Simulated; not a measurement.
# The cost of calculations on RuSi2

The system is a periodic cell of composition RuSi2. A relaxation of cell and atoms at the r²SCAN level (24 atoms, 6×6×4 k mesh) finished in 4.1 min, on 4 threads of an Arm Neoverse V1.

Starting cell: 24 atoms, space group Cmce, edges of 6.513, 6.513 and 8.226 Å, angles of 90°, 90° and 77.1°, 14.18 Å³ per atom. Relaxation of cell and atoms, run with an electronic-structure code. Settings: plane waves to 500 eV with PAW; a 6×6×4 k mesh; no spin polarisation. r²SCAN took 4.1 min on 4 threads of an Arm Neoverse V1. Result: relaxed volume 13.93 Å³/atom, gap 0.78 eV.

Starting cell: 24 atoms, space group Cmce, edges of 6.482, 6.482 and 8.177 Å, angles of 90°, 90° and 77°, 13.95 Å³ per atom. Relaxation of cell and atoms, computed with an electronic-structure code. Settings: plane waves to 420 eV with PAW; a 6×6×6 k mesh; no spin polarisation. PBE took 11 min on 1 thread of an Intel Xeon Platinum 8375C (Ice Lake). Result: relaxed volume 14.17 Å³/atom, gap 0.43 eV.

The r²SCAN run was launched with `dft run input.yaml --threads 4 --pin off --max-ram 8192MiB --backend cpu --events-out ev --progress --plain --runs-dir out`.

Times are wall-clock times, each measured once on a shared host, where other jobs can slow it. The program was a development build of December 2026, and later builds may differ in speed. Gaps are read on the k mesh, which can miss the band edges. The results hold for the settings shown, and need not be converged.
